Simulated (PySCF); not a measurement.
# C5H6ClNS: results and run times by method

C5H6ClNS (SMILES CSc1c[nH]cc1Cl) has 14 atoms, and is taken here as neutral and with spin multiplicity 1. A run at the B3LYP/def2-SVP level (150 basis functions) needed 8.7 s in PySCF, on 1 thread of an Arm Neoverse V1. Every run below took under a minute.

Neighbour distances include: C–Cl 1.71 Å, C–S 1.76 to 1.82 Å, C–N 1.36 Å, C–C 1.37 to 1.42 Å. NMR calculation, run with PySCF 2.14.0 (with in-house routines). Settings: pcSseg-1 (180 functions); density fitting; continuum solvent, tetrahydrofuran. B97-2 took 23 s on 1 thread of an Arm Neoverse V1. Result: mean C shielding 85.3 ppm, mean H shielding 26.83 ppm, HOMO–LUMO gap 6.53 eV.

The geometry is the same as above. Single point, run with PySCF 2.14.0 (with in-house routines). Settings: def2-SVP (150 functions); density fitting; continuum solvent, tetrahydrofuran. B3LYP took 8.7 s on 1 thread of an Arm Neoverse V1. Result: energy −1106.85439 hartree, HOMO–LUMO gap 6.43 eV, dipole 4.54 D.

Each time is the wall time of a single run on a shared host, where other jobs can slow it. Results belong to these settings; their convergence is not shown here.
